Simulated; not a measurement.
# What r²SCAN and CCSD(T) cost for C2H3FO3S

C2H3FO3S (SMILES C=C(F)S(=O)(=O)O) has 10 atoms, and is taken here as neutral and with spin multiplicity 1. A run at the CCSD(T)/def2-SVP level (117 basis functions) took 26 s, on 2 threads of an Arm Neoverse V1. Every run below took under a minute.

Neighbour distances include: S–O 1.45 to 1.64 Å, C–S 1.80 Å, C–F 1.33 Å, C–C 1.33 Å. Single points, computed with an electronic-structure code. Hardware for each run: 2 threads of an Arm Neoverse V1.

| Method | Basis | Energy (hartree) | Correlation energy (hartree) | Wall time | Notes |
| --- | --- | --- | --- | --- | --- |
| MP2 | def2-TZVPP (270 functions) | −800.61846 | −1.46767 | 12 s | 11 frozen orbitals |
| CCSD(T) | def2-SVP (117 functions) | −799.65581 | −1.20737 | 26 s | 11 frozen orbitals |

No cost ratio is given, since the runs differ in settings.

Another geometry was used too. Neighbour distances include: S–O 1.42 to 1.60 Å, C–S 1.80 Å, C–F 1.33 Å, C–C 1.31 Å. Single point, computed with an electronic-structure code. Settings: def2-SVP (117 functions); no search from other starts. r²SCAN-D4 took 2.5 s on 2 threads of an Arm Neoverse V1. Result: energy −800.96253 hartree.

The CCSD(T)/def2-SVP run was launched with `dft run input.yaml --threads 2 --pin off --max-ram 4350MiB --events-out events.jsonl --progress --plain --runs-dir runs`.

Times are wall-clock times, each measured once on a host shared with other jobs, which makes it rough. The program was a development build of December 2026, and later builds may differ in speed. Unless noted, its times include a search for a lower state from other starts. Results belong to these settings; their convergence is not shown here.
